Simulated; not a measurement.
# GaSi2NH3 at 2 levels of theory: results, times and hardware

GaSi2NH3 has 7 atoms, and is taken here as neutral and with spin multiplicity 2. A run at the r²SCAN-D4/def2-SVP level (97 basis functions) needed 8.4 s, on 2 threads of an Intel Xeon Platinum 8259CL (Cascade Lake). Every run below took under ten seconds.

Neighbour distances include: Ga–Si 2.79 Å, Ga–N 1.93 Å, Si–Si 2.32 Å, Si–N 1.74 Å. Single points, computed with an electronic-structure code. Settings: unrestricted. Hardware for each run: 2 threads of an Intel Xeon Platinum 8259CL (Cascade Lake).
- r²SCAN-D4 (def2-SVP, 97 functions; no search from other starts): 8.4 s; energy −2559.77106 hartree
- HF (STO-3G, 44 functions): 8.7 s; energy −2527.63963 hartree

No cost ratio is given, since the runs differ in settings. ⟨S²⟩ of the unrestricted determinant reaches 1.24, against 0.75 for a pure spin state.

The r²SCAN-D4/def2-SVP run was launched with `dft run input.yaml --threads 2 --pin off --max-ram 4350MiB --events-out events.jsonl --progress --plain --runs-dir runs`.

Each time is the wall time of a single run on a shared host, where other jobs can slow it. The times of the program are those of a development build of December 2026. Unless noted, its times include a search for a lower state from other starts. Results belong to these settings; their convergence is not shown here.
